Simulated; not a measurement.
# Timings for C5H10O: HF and B3LYP

C5H10O (SMILES OC1CCCC1) has 16 atoms, and is taken here as neutral and with spin multiplicity 3, which need not be its ground state. A run at the B3LYP/6-31G* level (110 basis functions) needed 29 s, on 1 thread of an Intel Xeon Platinum 8488C (Sapphire Rapids).

Neighbour distances: C–O 1.42 Å, C–C 1.52 to 1.54 Å, O–H 0.96 Å, C–H 1.09 to 1.10 Å. Single points, computed with an electronic-structure code. Settings: unrestricted. Hardware for each run: 1 thread of an Intel Xeon Platinum 8488C (Sapphire Rapids).
- HF (3-21G, 74 functions): 3.9 s; energy −268.24801 hartree
- B3LYP (6-31G*, 110 functions): 29 s; energy −271.49510 hartree

No cost ratio is given, since the runs differ in settings.

The B3LYP/6-31G* run was launched with `dft run molecule.yaml --threads 1 --pin off --max-ram 3480MiB --events-out events.jsonl --progress --plain --runs-dir runs`.

Each time is the wall time of a single run on a host shared with other jobs, which makes it rough. The program was a development build of December 2026, and later builds may differ in speed. Unless noted, its times include a search for a lower state from other starts. The results hold for the settings shown, and need not be converged.
